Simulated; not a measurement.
# C3HNNa: results and run times by method

C3HNNa (SMILES [CH]=C=C=[N][Na]) has 6 atoms, and is taken here as neutral and with spin multiplicity 2. A run at the CCSD(T)/def2-SVP level (76 basis functions) took 18 s, on 2 threads of an Arm Neoverse V1. Every run below took under a minute.

Neighbour distances: Na–N 2.35 Å, C–N 1.17 Å, C–C 1.21 to 1.35 Å, C–H 1.06 Å. Single points, computed with an electronic-structure code. Settings: unrestricted. Each one ran with 2 threads of an Arm Neoverse V1.

| Method | Basis | Energy (hartree) | Correlation energy (hartree) | Wall time | Notes |
| --- | --- | --- | --- | --- | --- |
| MP2 | def2-TZVPP (170 functions) | −331.21562 | −0.75316 | 32 s | 5 frozen orbitals |
| CCSD(T) | def2-SVP (76 functions) | −330.77489 | −0.56458 | 18 s | 5 frozen orbitals |

No cost ratio is given, since the runs differ in settings. ⟨S²⟩ of the unrestricted determinant reaches 1.33, against 0.75 for a pure spin state. The T1 diagnostic reaches 0.055, so coupled cluster is less dependable here than usual.

Another geometry was used too. Neighbour distances: Na–N 2.23 Å, C–N 1.18 Å, C–C 1.23 to 1.34 Å, C–H 1.05 Å. Single point, run with an electronic-structure code. Settings: def2-SVP (76 functions); unrestricted; no search from other starts. r²SCAN-D4 took 2.8 s on 2 threads of an Arm Neoverse V1. Result: energy −331.54358 hartree.

The CCSD(T)/def2-SVP run was launched with `dft run input.yaml --threads 2 --pin off --max-ram 4350MiB --events-out events.jsonl --progress --plain --runs-dir runs`.

Times are wall-clock times, each measured once on a host shared with other jobs, which makes it rough. The times of the program are those of a development build of December 2026. Unless noted, its times include a search for a lower state from other starts. The results hold for the settings shown, and need not be converged.
